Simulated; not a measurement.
# Timings for Ba3Al3N5: PBE and r²SCAN

The system is a periodic cell of composition Ba3Al3N5. A run at the r²SCAN level (22 atoms, 5×4×4 k mesh) took 3.3 min, on 2 threads of an Arm Neoverse V1. Every run below took under five minutes.

Cell: 22 atoms, space group P-1, edges of 5.950, 7.635 and 8.877 Å, angles of 108.8°, 101° and 96.6°, 16.73 Å³ per atom. Single points with forces, stress, populations, fields on a grid and field gradients, run with an electronic-structure code. Settings: a 5×4×4 k mesh; no spin polarisation. Each one ran with 2 threads of an Arm Neoverse V1.

| Method | Basis | Gap (eV) | Pressure (GPa) | Largest force (eV/Å) | Wall time |
| --- | --- | --- | --- | --- | --- |
| PBE | PAW, 420 eV | 1.74 | −1.2 | 0.163 | 1.9 min |
| r²SCAN | PAW, 500 eV | 2.14 | −3.2 | 0.154 | 3.3 min |

No cost ratio is given, since the runs differ in settings.

The r²SCAN run was launched with `dft run input.yaml --threads 2 --pin off --max-ram 5120MiB --backend cpu --events-out ev --progress --plain --runs-dir out`.

Each time is the wall time of a single run on a host shared with other jobs, which makes it rough. The program was a development build of December 2026, and later builds may differ in speed. Gaps are read on the k mesh, which can miss the band edges. Results belong to these settings; their convergence is not shown here.
